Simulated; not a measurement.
# The cost of calculations on C5H7NOSe

C5H7NOSe (SMILES COCC#CC#N.[SeH2]) has 15 atoms, and is taken here as neutral and with spin multiplicity 1. A run at the r²SCAN-D4/def2-SVP level (165 basis functions) needed 1.9 s, on 4 threads of an Arm Neoverse V2. Every run below took under ten seconds.

Neighbour distances include: C–O 1.41 Å, C–N 1.15 Å, C–C 1.21 to 1.45 Å, Se–H 1.43 to 1.44 Å. No bond of normal length joins C5H5NO and H2Se, which come within 1.86 Å. Single points, run with an electronic-structure code. Hardware for each run: 4 threads of an Arm Neoverse V2.
- r²SCAN-D4 (def2-SVP, 165 functions; no search from other starts): 1.9 s; energy −2725.42264 hartree
- HF (STO-3G, 60 functions): 0.24 s; energy −2692.09192 hartree

No ratio is drawn from the two times, since the runs differ in settings.

The r²SCAN-D4/def2-SVP run was launched with `dft run input.yaml --threads 4 --pin off --max-ram 7830MiB --events-out events.jsonl --progress --plain --runs-dir runs`.

Each time is the wall time of a single run on a host shared with other jobs, which makes it rough. The program was a development build of December 2026, and later builds may differ in speed. Unless noted, its times include a search for a lower state from other starts. The results hold for the settings shown, and need not be converged.
